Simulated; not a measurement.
# The cost of calculations on C2H8BFSi

C2H8BFSi (SMILES CBC[SiH2]F) has 13 atoms, and is taken here as neutral and with spin multiplicity 1. A run at the CCSD(T)/def2-TZVPP level (278 basis functions) finished in 4.2 min, on 4 threads of an Arm Neoverse V1.

Neighbour distances include: Si–F 1.60 Å, Si–C 1.86 Å, B–C 1.55 to 1.56 Å, Si–H 1.48 Å. Single points, computed with an electronic-structure code. Each one ran with 4 threads of an Arm Neoverse V1.

| Method | Basis | Energy (hartree) | Correlation energy (hartree) | HOMO–LUMO gap (eV) | Dipole (D) | Wall time | Notes |
| --- | --- | --- | --- | --- | --- | --- | --- |
| BLYP-D4 | def2-TZVPP (278 functions) | −495.31432 | – | 5.57 | – | 2.8 s |  |
| revPBE-D4 | def2-TZVPP (278 functions) | −495.26856 | – | 5.57 | – | 2.8 s |  |
| B97M-V | def2-TZVPP (278 functions) | −495.28286 | – | 6.19 | – | 12 s |  |
| r²SCAN-D4 | def2-TZVPP (278 functions) | −495.24146 | – | 6.16 | 1.41 | 6.5 s | also forces |
| HSE06-D4 | def2-TZVPP (278 functions) | −495.00707 | – | 7.03 | – | 4.0 s |  |
| LC-ωPBE | def2-TZVPP (278 functions) | −495.16327 | – | 12.85 | – | 3.3 s |  |
| PBE0-D4 | def2-TZVPP (278 functions) | −495.02571 | – | 7.81 | – | 3.7 s |  |
| B2PLYP | def2-TZVPP (278 functions) | −495.09724 | – | – | – | 6.5 s | 9 frozen orbitals |
| MP2 | def2-QZVPP (538 functions) | −494.53178 | −0.88894 | – | – | 31 s | 9 frozen orbitals |
| RPA@PBE | def2-TZVPP (278 functions) | −494.96715 | −1.40045 | – | – | 7.0 s | 9 frozen orbitals |
| CCSD(T) | def2-TZVPP (278 functions) | −494.53221 | −0.90856 | – | – | 4.2 min | 9 frozen orbitals |

At the same numerical settings on the same kind of machine, B2PLYP/def2-TZVPP took about 2.4 times as long as BLYP-D4/def2-TZVPP, RPA@PBE/def2-TZVPP about 2.5 times and CCSD(T)/def2-TZVPP about 90 times. No ratio to BLYP-D4/def2-TZVPP is drawn for r²SCAN-D4/def2-TZVPP or MP2/def2-QZVPP, since the runs differ in settings.

The CCSD(T)/def2-TZVPP run was launched with `dft run in.yaml --threads 4 --pin off --events-out ev --progress --plain --max-ram 10444MiB`.

Times are wall-clock times, each measured once on a shared host, where other jobs can slow it. The program was a development build of December 2026, and later builds may differ in speed. Unless noted, its times include a search for a lower state from other starts. The results hold for the settings shown, and need not be converged.
